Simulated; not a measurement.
# AlGeH3ClF at 10 levels of theory: results, times and hardware

AlGeH3ClF (SMILES [F][Al]([Cl])[GeH3]) has 7 atoms, and is taken here as neutral and with spin multiplicity 1. A run at the CCSD(T)/def2-QZVPP level (376 basis functions) finished in 9.5 s, on one NVIDIA H100 GPU and 2 threads of an AMD EPYC 7R13 (Zen 3).

Neighbour distances: Al–Ge 2.45 Å, Al–Cl 2.09 Å, Al–F 1.64 Å, Ge–H 1.54 Å. Single points, computed with an electronic-structure code.

| Method | Basis | Energy (hartree) | Correlation energy (hartree) | HOMO–LUMO gap (eV) | Dipole (D) | Wall time | Hardware | Notes |
| --- | --- | --- | --- | --- | --- | --- | --- | --- |
| LDA | def2-TZVPP (205 functions) | −2875.14318 | – | 4.92 | – | 1.2 s | 2 threads, AMD EPYC 7R13 (Zen 3) |  |
| BLYP-D4 | def2-TZVPP (205 functions) | −2881.55439 | – | 4.99 | – | 2.1 s | 2 threads, AMD EPYC 7R13 (Zen 3) |  |
| B97M-V | def2-TZVPP (205 functions) | −2880.90065 | – | 5.42 | – | 7.0 s | 2 threads, AMD EPYC 7R13 (Zen 3) |  |
| r²SCAN-D4 | def2-TZVPP (205 functions) | −2881.39523 | – | 5.48 | 1.47 | 4.4 s | 2 threads, AMD EPYC 7R13 (Zen 3) | also forces |
| BHLYP-D4 | def2-TZVPP (205 functions) | −2881.45523 | – | 8.66 | – | 3.7 s | 2 threads, AMD EPYC 7R13 (Zen 3) |  |
| HSE06-D4 | def2-TZVPP (205 functions) | −2880.86113 | – | 6.10 | – | 4.0 s | 2 threads, AMD EPYC 7R13 (Zen 3) |  |
| PBE0-D4 | def2-TZVPP (205 functions) | −2880.87895 | – | 6.86 | – | 3.2 s | 2 threads, AMD EPYC 7R13 (Zen 3) |  |
| B2PLYP | def2-TZVPP (205 functions) | −2880.83286 | – | – | – | 5.5 s | 2 threads, AMD EPYC 7R13 (Zen 3) | 20 frozen orbitals |
| RPA@PBE | def2-TZVPP (205 functions) | −2879.36869 | −1.23922 | – | – | 4.1 s | 2 threads, AMD EPYC 7R13 (Zen 3) | 20 frozen orbitals |
| CCSD(T) | def2-TZVPP (205 functions) | −2879.02933 | −0.83349 | – | – | 2.9 s | 1 × NVIDIA H100 + 2 threads, AMD EPYC 7R13 (Zen 3) | 20 frozen orbitals |
| CCSD(T) | def2-QZVPP (376 functions) | −2879.39471 | −1.13170 | – | – | 9.5 s | 1 × NVIDIA H100 + 2 threads, AMD EPYC 7R13 (Zen 3) | 20 frozen orbitals |

With matching settings and hardware, B97M-V/def2-TZVPP took about 5.8 times as long as LDA/def2-TZVPP, PBE0-D4/def2-TZVPP about 2.6 times and B2PLYP/def2-TZVPP about 4.6 times. No ratio to LDA/def2-TZVPP is drawn for some of the others, because of different hardware or settings or possibly different loads on the hosts.

The CCSD(T)/def2-QZVPP run was launched with `dft run in.yaml --threads 2 --pin off --events-out ev --progress --plain --max-ram 31744MiB --backend cuda --devices 0, --max-vram 18GiB`.

Times are wall-clock times, each measured once on a host shared with other jobs, which makes it rough. Other jobs may have used the GPU too. The program was a development build of December 2026, and later builds may differ in speed. Unless noted, its times include a search for a lower state from other starts. Results belong to these settings; their convergence is not shown here.
